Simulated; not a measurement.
# The cost of calculations on C3H4ClFO

C3H4ClFO (SMILES FC1(Cl)CCO1) has 10 atoms, and is taken here as neutral and with spin multiplicity 1. A run at the CCSD(T)/def2-TZVPP level (253 basis functions) took 2.0 min, on 4 threads of an Intel Xeon Platinum 8488C (Sapphire Rapids).

Neighbour distances include: C–Cl 1.79 Å, C–F 1.35 Å, C–O 1.38 to 1.45 Å, C–C 1.52 to 1.53 Å. Single points, run with an electronic-structure code. Each one ran with 4 threads of an Intel Xeon Platinum 8488C (Sapphire Rapids).

| Method | Basis | Energy (hartree) | Correlation energy (hartree) | HOMO–LUMO gap (eV) | Dipole (D) | Wall time | Notes |
| --- | --- | --- | --- | --- | --- | --- | --- |
| LDA | def2-TZVPP (253 functions) | −748.37995 | – | 6.40 | – | 1.0 s |  |
| revPBE-D4 | def2-TZVPP (253 functions) | −751.95108 | – | 6.53 | – | 1.5 s |  |
| B97M-V | def2-TZVPP (253 functions) | −751.92457 | – | 7.33 | – | 5.0 s |  |
| r²SCAN-D4 | def2-TZVPP (253 functions) | −751.92528 | – | 7.12 | 3.35 | 3.2 s | also forces |
| BHLYP-D4 | def2-TZVPP (253 functions) | −751.95652 | – | 11.75 | – | 3.0 s |  |
| HSE06-D4 | def2-TZVPP (253 functions) | −751.62165 | – | 8.39 | – | 3.1 s |  |
| PBE0-D4 | def2-TZVPP (253 functions) | −751.64363 | – | 9.18 | – | 3.2 s |  |
| B2PLYP | def2-TZVPP (253 functions) | −751.76056 | – | – | – | 5.5 s | 10 frozen orbitals |
| MP2 | def2-QZVPP (475 functions) | −751.11423 | −1.25729 | – | – | 28 s | 10 frozen orbitals |
| RPA@PBE | def2-TZVPP (253 functions) | −751.58767 | −1.82734 | – | – | 8.5 s | 10 frozen orbitals |
| CCSD(T) | def2-TZVPP (253 functions) | −751.07824 | −1.24672 | – | – | 2.0 min | 10 frozen orbitals |

At the same numerical settings on the same kind of machine, B2PLYP/def2-TZVPP took about 5.5 times as long as LDA/def2-TZVPP, RPA@PBE/def2-TZVPP about 8.5 times and CCSD(T)/def2-TZVPP about 120 times. No ratio to LDA/def2-TZVPP is drawn for r²SCAN-D4/def2-TZVPP or MP2/def2-QZVPP, since the runs differ in settings.

The CCSD(T)/def2-TZVPP run was launched with `dft run in.yaml --threads 4 --pin off --events-out ev --progress --plain --max-ram 10444MiB`.

Each time is the wall time of a single run on a shared host, where other jobs can slow it. The program was a development build of December 2026, and later builds may differ in speed. Unless noted, its times include a search for a lower state from other starts. The results hold for the settings shown, and need not be converged.
